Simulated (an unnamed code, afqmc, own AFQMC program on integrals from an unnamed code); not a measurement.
# The cost of calculations on BGeH2

BGeH2 has 4 atoms, and is taken here with a charge of +1 and with spin multiplicity 3, which need not be its ground state. A run at the CCSDTQ/cc-pVDZ level (51 basis functions) finished in 29 s in the unnamed code, on one NVIDIA H100 GPU and 2 threads of an AMD EPYC 7R13 (Zen 3).

Neighbour distances: B–Ge 1.93 Å, Ge–H 1.54 Å. Single points, run with the unnamed code. Settings: unrestricted.

| Method | Basis | Energy (hartree) | Correlation energy (hartree) | Wall time | Hardware | Notes |
| --- | --- | --- | --- | --- | --- | --- |
| PBE | cc-pVTZ (101 functions) | −2102.25418 | – | 1.6 s | 1 × NVIDIA H100 + 2 threads, AMD EPYC 7R13 (Zen 3) |  |
| r²SCAN | cc-pVTZ (101 functions) | −2102.59258 | – | 1.5 s | 1 × NVIDIA H100 + 2 threads, AMD EPYC 7R13 (Zen 3) |  |
| HF | cc-pVTZ (101 functions) | −2100.84246 | – | 3.7 s | 1 thread, AMD EPYC 7R13 (Zen 3) |  |
| B3LYP | cc-pVTZ (101 functions) | −2102.66610 | – | 1.9 s | 1 × NVIDIA H100 + 2 threads, AMD EPYC 7R13 (Zen 3) |  |
| PBE0 | cc-pVTZ (101 functions) | −2102.31550 | – | 1.8 s | 1 × NVIDIA H100 + 2 threads, AMD EPYC 7R13 (Zen 3) |  |
| ωB97M-V | cc-pVTZ (101 functions) | −2102.47725 | – | 2.5 s | 1 × NVIDIA H100 + 2 threads, AMD EPYC 7R13 (Zen 3) |  |
| PBE-QIDH | cc-pVTZ (101 functions) | −2101.92524 | – | 4.3 s | 1 × NVIDIA H100 + 2 threads, AMD EPYC 7R13 (Zen 3) | 15 frozen orbitals |
| RPA@PBE | cc-pVTZ (101 functions) | −2101.11962 | −0.31439 | 4.8 s | 1 × NVIDIA H100 + 2 threads, AMD EPYC 7R13 (Zen 3) | 15 frozen orbitals |
| CCSD(T) | cc-pVTZ (101 functions) | −2101.00992 | −0.16744 | 3.2 s | 1 × NVIDIA H100 + 2 threads, AMD EPYC 7R13 (Zen 3) | 15 frozen orbitals |
| CCSDT(Q) | cc-pVTZ (101 functions) | −2101.01165 | −0.16917 | 7.5 s | 1 × NVIDIA H100 + 2 threads, AMD EPYC 7R13 (Zen 3) | 15 frozen orbitals |
| CCSDTQ | cc-pVDZ (51 functions) | −2100.90977 | −0.14405 | 29 s | 1 × NVIDIA H100 + 2 threads, AMD EPYC 7R13 (Zen 3) | 15 frozen orbitals |

No ratio to PBE/cc-pVTZ is drawn for the higher levels, because of different settings or searches for a lower state. CCSDT(Q)/cc-pVTZ lies 1.73 millihartree below CCSD(T)/cc-pVTZ.

Another geometry was used too. Neighbour distances: B–Ge 1.89 Å, Ge–H 1.52 Å. Single points, computed with afqmc (an in-house AFQMC program). Settings: unrestricted; 8 correlated electrons; integrals made beforehand.

| Method | Basis | Energy (hartree) | Hardware | Notes |
| --- | --- | --- | --- | --- |
| AFQMC/HF | cc-pVDZ (51 functions) | −2100.90631 | 1 thread, Arm Neoverse V1 | phaseless, with the HF trial state; statistical error 1.01 millihartree |
| AFQMC/HF | cc-pVTZ (101 functions) | −2101.00834 | 1 × NVIDIA H100 + 2 threads, AMD EPYC 7R13 (Zen 3) | phaseless, with the HF trial state; statistical error 0.83 millihartree |

The CCSDTQ/cc-pVDZ run was launched with `dft run in.yaml --threads 2 --pin off --events-out ev --progress --plain --max-ram 16896MiB --backend cuda --devices 0, --max-vram 18GiB`.

Each time is the wall time of a single run on a shared host, where other jobs can slow it. Other jobs may have used the GPU too. The unnamed code was a development build of December 2026, and later builds may differ in speed. Unless noted, its times include a search for a lower state from other starts. Results belong to these settings; their convergence is not shown here.
